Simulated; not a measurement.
# C6H12O: results and run times by method

C6H12O (SMILES CC1CC(C)(O)C1) has 19 atoms, and is taken here as neutral and with spin multiplicity 1. A run at the CCSD(T)/def2-SVP level (158 basis functions) took 13 s, on 4 threads of an Intel Xeon 6975P-C (Granite Rapids).

Neighbour distances: C–O 1.41 Å, C–C 1.52 to 1.56 Å, O–H 0.97 Å, C–H 1.10 Å. Single points, computed with an electronic-structure code. Hardware for each run: 4 threads of an Intel Xeon 6975P-C (Granite Rapids).

| Method | Basis | Energy (hartree) | Correlation energy (hartree) | Wall time | Notes |
| --- | --- | --- | --- | --- | --- |
| MP2 | def2-TZVPP (385 functions) | −310.42297 | −1.27680 | 6.6 s | 7 frozen orbitals |
| CCSD(T) | def2-SVP (158 functions) | −309.95095 | −1.14928 | 13 s | 7 frozen orbitals |

No ratio is drawn from the two times, since the runs differ in settings.

Another geometry was used too. Neighbour distances: C–O 1.41 Å, C–C 1.52 to 1.55 Å, O–H 0.96 Å, C–H 1.09 Å. Single point, computed with an electronic-structure code. Settings: def2-SVP (158 functions); no search from other starts. r²SCAN-D4 took 1.2 s on 4 threads of an Intel Xeon 6975P-C (Granite Rapids). Result: energy −310.64740 hartree.

The CCSD(T)/def2-SVP run was launched with `dft run input.yaml --threads 4 --pin off --max-ram 8700MiB --events-out events.jsonl --progress --plain --runs-dir runs`.

Each time is the wall time of a single run on a shared host, where other jobs can slow it. The times of the program are those of a development build of December 2026. Unless noted, its times include a search for a lower state from other starts. Results belong to these settings; their convergence is not shown here.
